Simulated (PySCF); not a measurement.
# What KT2 and PBE0 cost for C4H13BN2Si

C4H13BN2Si (SMILES CB(C)N1CCN[SiH2]1) has 21 atoms, and is taken here as neutral and with spin multiplicity 1. An NMR calculation at the PBE0/pcSseg-1 level (208 basis functions) finished in 1.7 min in PySCF, on 1 thread of an Intel Xeon at 2.5 GHz.

Neighbour distances include: Si–N 1.73 to 1.76 Å, C–N 1.45 to 1.46 Å, B–N 1.42 Å, C–C 1.53 Å. NMR calculations, computed with PySCF 2.14.0 (with in-house routines). Settings: pcSseg-1 (208 functions); density fitting. Each run used 1 thread of an Intel Xeon at 2.5 GHz.
- KT2: 2.5 min; mean C shielding 154.1 ppm, mean H shielding 29.08 ppm, HOMO–LUMO gap 5.15 eV
- PBE0 (continuum solvent, cyclohexane): 1.7 min; mean C shielding 156.2 ppm, mean H shielding 29.23 ppm, HOMO–LUMO gap 7.46 eV

No ratio is drawn from the two times, since the runs differ in settings.

Times are wall-clock times, each measured once on a shared host, where other jobs can slow it. The results hold for the settings shown, and need not be converged.
